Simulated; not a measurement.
# What PBE and r²SCAN cost for AlP2

The system is a periodic cell of composition AlP2. A run at the r²SCAN level (3 atoms, 12×12×8 k mesh) took 17 s, on 1 thread of an Intel Xeon Platinum 8488C (Sapphire Rapids). Every run below took under a minute.

Starting cell: 6 atoms, edges of 5.451, 5.451 and 5.596 Å, angles of 120.7°, 120.7° and 61.6°, 19.60 Å³ per atom. Relaxation of cell and atoms, run with an electronic-structure code. Settings: plane waves to 420 eV with PAW; a 4×4×4 k mesh; no spin polarisation. PBE took 20 s on 1 thread of an Intel Xeon Platinum 8488C (Sapphire Rapids). Result: relaxed volume 15.34 Å³/atom, no gap.

Another cell: 3 atoms, edges of 3.741, 3.741 and 5.140 Å, angles of 111.5°, 111.5° and 59.7°, 18.78 Å³ per atom. Single point with forces and stress, run with an electronic-structure code. Settings: plane waves to 500 eV with PAW; a 12×12×8 k mesh; no spin polarisation. r²SCAN took 17 s on 1 thread of an Intel Xeon Platinum 8488C (Sapphire Rapids). Result: no gap, pressure −1.4 GPa, largest force 0.187 eV/Å.

The r²SCAN run was launched with `dft run input.yaml --threads 1 --pin off --max-ram 2560MiB --backend cpu --events-out ev --progress --plain --runs-dir out`.

Each time is the wall time of a single run on a shared host, where other jobs can slow it. The times of the program are those of a development build of December 2026. Results belong to these settings; their convergence is not shown here.
